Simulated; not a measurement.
# Timings for C2H6FNSn: PBE, CCSD(T) and more

C2H6FNSn (SMILES [F][SnH]1[CH2]N[CH2]1) has 11 atoms, and is taken here as neutral and with spin multiplicity 1. A run at the CCSD(T)/def2-TZVPP level (258 basis functions) finished in 75 s, on 4 threads of an Intel Xeon 6975P-C (Granite Rapids).

Neighbour distances include: Sn–F 1.94 Å, Sn–C 2.20 Å, C–N 1.46 Å, Sn–H 1.72 Å. Single points, run with an electronic-structure code. Settings: core potential. Hardware for each run: 4 threads of an Intel Xeon 6975P-C (Granite Rapids).

| Method | Basis | Energy (hartree) | Correlation energy (hartree) | HOMO–LUMO gap (eV) | Dipole (D) | Wall time | Notes |
| --- | --- | --- | --- | --- | --- | --- | --- |
| PBE-D4 | def2-TZVPP (258 functions) | −448.53211 | – | 3.95 | 3.24 | 1.8 s | also forces |
| r²SCAN-D4 | def2-TZVPP (258 functions) | −448.75510 | – | 4.45 | 3.29 | 2.6 s | also forces |
| B3LYP-D4 | def2-TZVPP (258 functions) | −448.88237 | – | 5.49 | 3.28 | 3.0 s | also forces |
| PBE0-D4 | def2-TZVPP (258 functions) | −448.54876 | – | 5.96 | – | 1.9 s |  |
| ωB97X-V | def2-TZVPP (258 functions) | −448.69897 | – | 10.05 | – | 4.5 s |  |
| B2PLYP | def2-TZVPP (258 functions) | −448.41068 | – | – | – | 3.8 s | 8 frozen orbitals |
| MP2 | def2-QZVPP (490 functions) | −447.94643 | −1.40931 | – | – | 15 s | 8 frozen orbitals |
| CCSD(T) | def2-TZVPP (258 functions) | −447.71955 | −1.19607 | – | – | 75 s | 8 frozen orbitals |

With matching settings and hardware, r²SCAN-D4/def2-TZVPP took about 1.4 times as long as PBE-D4/def2-TZVPP, and B3LYP-D4/def2-TZVPP about 1.7 times. No ratio to PBE-D4/def2-TZVPP is drawn for the other higher levels, since the runs differ in settings.

The CCSD(T)/def2-TZVPP run was launched with `dft run in.yaml --threads 4 --pin off --events-out ev --progress --plain --max-ram 10444MiB`.

Each time is the wall time of a single run on a host shared with other jobs, which makes it rough. The times of the program are those of a development build of December 2026. Unless noted, its times include a search for a lower state from other starts. Results belong to these settings; their convergence is not shown here.
